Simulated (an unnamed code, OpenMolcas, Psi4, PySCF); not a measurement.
The cost of calculations on CF

CF has 2 atoms, and is taken here as neutral and with spin multiplicity 4, which need not be its ground state. A run at the CCSDT(Q)/cc-pVTZ level (60 basis functions) finished in 5.5 s in the unnamed code, on one NVIDIA H100 GPU and 2 threads of an AMD EPYC 7R13 (Zen 3).

Neighbour distances: C–F 1.32 Å. The geometry need not be a minimum. Single points, run with the unnamed code.

Method         Basis                       Energy (hartree)  Correlation energy (hartree)  Wall time  Hardware                                            Notes
PBE            cc-pVTZ (60 functions)      −137.56043        –                             0.47 s     1 thread, AMD EPYC 7R13 (Zen 3)                     unrestricted
r²SCAN         cc-pVTZ (60 functions)      −137.65501        –                             1.0 s      1 thread, AMD EPYC 7R13 (Zen 3)                     unrestricted
HF             cc-pVTZ (60 functions)      −137.14221        –                             0.18 s     1 thread, AMD EPYC 7R13 (Zen 3)                     unrestricted
B3LYP          cc-pVTZ (60 functions)      −137.69932        –                             0.45 s     1 thread, AMD EPYC 7R13 (Zen 3)                     unrestricted
PBE0           cc-pVTZ (60 functions)      −137.56551        –                             0.46 s     1 thread, AMD EPYC 7R13 (Zen 3)                     unrestricted
ωB97M-V        cc-pVTZ (60 functions)      −137.65799        –                             1.2 s      1 thread, AMD EPYC 7R13 (Zen 3)                     unrestricted
B2PLYP         cc-pVTZ (60 functions)      −137.61589        –                             0.58 s     1 thread, AMD EPYC 7R13 (Zen 3)                     2 frozen orbitals; unrestricted
MP2            aug-cc-pVDZ (46 functions)  −137.36329        −0.25487                      0.48 s     1 thread, Arm Neoverse V1                           2 frozen orbitals; unrestricted; also forces
RPA@PBE        cc-pVTZ (60 functions)      −137.63508        −0.51798                      0.94 s     1 thread, AMD EPYC 7R13 (Zen 3)                     2 frozen orbitals; unrestricted
MRCISD+Q(5,5)  6-31G* (30 functions)       −137.32151        –                             0.78 s     1 thread, Arm Neoverse V1                           frozen core; restricted open-shell
CCSD(T)        cc-pVTZ (60 functions)      −137.47558        −0.33336                      1.5 s      1 thread, AMD EPYC 7R13 (Zen 3)                     2 frozen orbitals; unrestricted
CCSD(T)        def2-QZVPP (114 functions)  −137.51602        −0.35980                      3.0 s      1 × NVIDIA H100 + 2 threads, AMD EPYC 7R13 (Zen 3)  2 frozen orbitals; unrestricted
CCSDT(Q)       cc-pVTZ (60 functions)      −137.47639        −0.33417                      5.5 s      1 × NVIDIA H100 + 2 threads, AMD EPYC 7R13 (Zen 3)  2 frozen orbitals; unrestricted
CCSDTQ         cc-pVDZ (28 functions)      −137.35071        −0.25348                      37 s       1 × NVIDIA H100 + 2 threads, AMD EPYC 7R13 (Zen 3)  2 frozen orbitals; unrestricted
full CI        6-31G (18 functions)        −137.21234        –                             2.3 min    1 thread, Arm Neoverse V2                           2 frozen orbitals; restricted open-shell

No ratio to PBE/cc-pVTZ is drawn for the higher levels, because of different hardware or settings or searches for a lower state. CCSDT(Q)/cc-pVTZ lies 0.81 millihartree below CCSD(T)/cc-pVTZ.

Another geometry was used too. Neighbour distances: C–F 1.27 Å. Single points, run with Psi4 1.11. Settings: cc-pVTZ (60 functions); unrestricted.

Method   Energy (hartree)  Correlation energy (hartree)  Dipole (D)  Hardware                                                Notes
PBE      −137.55707        –                             0.29        1 thread, Intel Xeon at 2.5 GHz (Skylake/Cascade Lake)
M06-L    −137.67742        –                             0.34        1 thread, Intel Xeon at 2.5 GHz (Skylake/Cascade Lake)
HSE06    −137.57680        –                             0.48        1 thread, Intel Xeon at 2.5 GHz (Skylake/Cascade Lake)
B2PLYP   −137.61292        –                             –           1 thread, Intel Xeon at 2.5 GHz (Skylake/Cascade Lake)  2 frozen orbitals; density fitting for correlation
MP2      −137.45386        −0.31297                      –           1 thread, Intel Xeon at 2.5 GHz (Skylake/Cascade Lake)  2 frozen orbitals
MP3      −137.45793        −0.31704                      –           1 thread, AMD EPYC 9B14 (Zen 4)                         2 frozen orbitals
CCSD(T)  −137.47233        −0.33144                      –           1 thread, Intel Xeon at 2.5 GHz (Skylake/Cascade Lake)  2 frozen orbitals

MP2 gives 94 % of the correlation energy of CCSD(T).

The geometry is the same as just above. Single points, run with PySCF 2.14.0. Settings: cc-pVTZ (60 functions); unrestricted. Each run used 1 thread of an Arm Neoverse V2.

Method   Energy (hartree)  Correlation energy (hartree)  Dipole (D)  Notes
PBE      −137.55707        –                             0.29
r²SCAN   −137.65200        –                             0.49
PBE0     −137.56337        –                             0.48
B2PLYP   −137.61291        –                             –           2 frozen orbitals
CCSD(T)  −137.47233        −0.33144                      –           2 frozen orbitals

The geometry is the same as just above. Single points, run with OpenMolcas 26.06. Settings: cc-pVTZ (60 functions). Each run used 1 thread of an Arm Neoverse V2.

Method   Energy (hartree)  Dipole (D)  Notes
PBE      −137.55707        0.29        unrestricted
r²SCAN   −137.65200        0.49        unrestricted
HF       −137.14089        0.92        unrestricted
PBE0     −137.56337        0.48        unrestricted
CCSD(T)  −137.47224        –           2 frozen orbitals; restricted open-shell

The CCSDT(Q)/cc-pVTZ run was launched with:
    dft run in.yaml --threads 2 --pin off --events-out ev --progress --plain --max-ram 23808MiB --backend cuda --devices 0, --max-vram 18GiB

Each time is the wall time of a single run on a shared host, where other jobs can slow it. Other jobs may have used the GPU too. The times of the unnamed code are those of a development build of December 2026. Unless noted, its times include a search for a lower state from other starts. The results hold for the settings shown, and need not be converged.
